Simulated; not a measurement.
# What HF and r²SCAN cost for CH3GeK

CH3GeK has 6 atoms, and is taken here as neutral and with spin multiplicity 1. A run at the r²SCAN-D4/def2-SVP level (85 basis functions) needed 1.8 s, on 2 threads of an Intel Xeon at 2.7 GHz. Every run below took under ten seconds.

Neighbour distances include: K–Ge 3.18 Å, Ge–C 1.83 Å, K–C 2.90 Å, K–H 1.85 to 2.42 Å. Single points, computed with an electronic-structure code. Each run used 2 threads of an Intel Xeon at 2.7 GHz.

| Method | Basis | Energy (hartree) | Wall time | Notes |
| --- | --- | --- | --- | --- |
| r²SCAN-D4 | def2-SVP (85 functions) | −2716.31009 | 1.8 s | no search from other starts |
| HF | STO-3G (39 functions) | −2683.79103 | 0.37 s |  |

No ratio is drawn from the two times, since the runs differ in settings.

The r²SCAN-D4/def2-SVP run was launched with `dft run input.yaml --threads 2 --pin off --max-ram 4350MiB --events-out events.jsonl --progress --plain --runs-dir runs`.

Each time is the wall time of a single run on a shared host, where other jobs can slow it. The program was a development build of December 2026, and later builds may differ in speed. Unless noted, its times include a search for a lower state from other starts. Results belong to these settings; their convergence is not shown here.
